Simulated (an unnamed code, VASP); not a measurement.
What r²SCAN cost for K2MgH4

The system is a crystal of composition K2MgH4. A relaxation of cell and atoms at the r²SCAN+rVV10 level (7 atoms, 6×6×6 k mesh) took 84 min in VASP, with 1 MPI rank on an Intel Xeon.

Starting cell: 7 atoms, space group I-42m, edges of 6.229 Å, angles of 119.6°, 119.6° and 90.7°, 24.55 Å³ per atom. Relaxation of cell and atoms, run with VASP 6.6.1. Settings: plane waves to 660 eV with PAW (H, K_sv, Mg); a 6×6×6 k mesh; no spin polarisation. r²SCAN+rVV10 took 84 min with 1 MPI rank on an Intel Xeon. Result: relaxed volume 24.52 Å³/atom, gap 4.40 eV.

The time of r²SCAN+rVV10 includes a first relaxation with PBE, which took 9.7 min.

Starting cell: 7 atoms, space group P1, edges of 6.289, 6.197 and 6.283 Å, angles of 120.6°, 119.9° and 90.3°, 24.46 Å³ per atom. Relaxation of cell and atoms, computed with the unnamed code. Settings: plane waves to 420 eV with PAW; a 4×4×4 k mesh; no spin polarisation; PBEsol. Result: relaxed volume 24.56 Å³/atom, gap 4.13 eV.

Each step of the r²SCAN+rVV10 run was launched with:
    mpirun -np 1 vasp_std > vasp.out

Each time is the wall time of a single run on a shared host, where other jobs can slow it. The unnamed code was a development build of December 2026. Gaps are read on the k mesh, which can miss the band edges. Results belong to these settings; their convergence is not shown here.
